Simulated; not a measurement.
# Si4H8F: results and run times by method

Si4H8F (SMILES F[SiH+][SiH2][SiH2][SiH3]) has 13 atoms, and is taken here with a charge of +1 and with spin multiplicity 1. A run at the r²SCAN-D4/def2-SVP level (126 basis functions) finished in 3.3 s, on 2 threads of an Arm Neoverse V2. Every run below took under ten seconds.

Neighbour distances: Si–Si 2.35 to 2.42 Å, Si–F 1.60 Å, Si–H 1.46 to 1.48 Å. Single points, run with an electronic-structure code. Hardware for each run: 2 threads of an Arm Neoverse V2.

| Method | Basis | Energy (hartree) | HOMO–LUMO gap (eV) | Wall time | Notes |
| --- | --- | --- | --- | --- | --- |
| r²SCAN-D4 | def2-SVP (126 functions) | −1261.74604 | 2.72 | 3.3 s | no search from other starts |
| HF | STO-3G (49 functions) | −1244.95948 | – | 0.26 s |  |

No cost ratio is given, since the runs differ in settings.

The r²SCAN-D4/def2-SVP run was launched with `dft run input.yaml --threads 2 --pin off --max-ram 4350MiB --events-out events.jsonl --progress --plain --runs-dir runs`.

Times are wall-clock times, each measured once on a host shared with other jobs, which makes it rough. The program was a development build of December 2026, and later builds may differ in speed. Unless noted, its times include a search for a lower state from other starts. The results hold for the settings shown, and need not be converged.
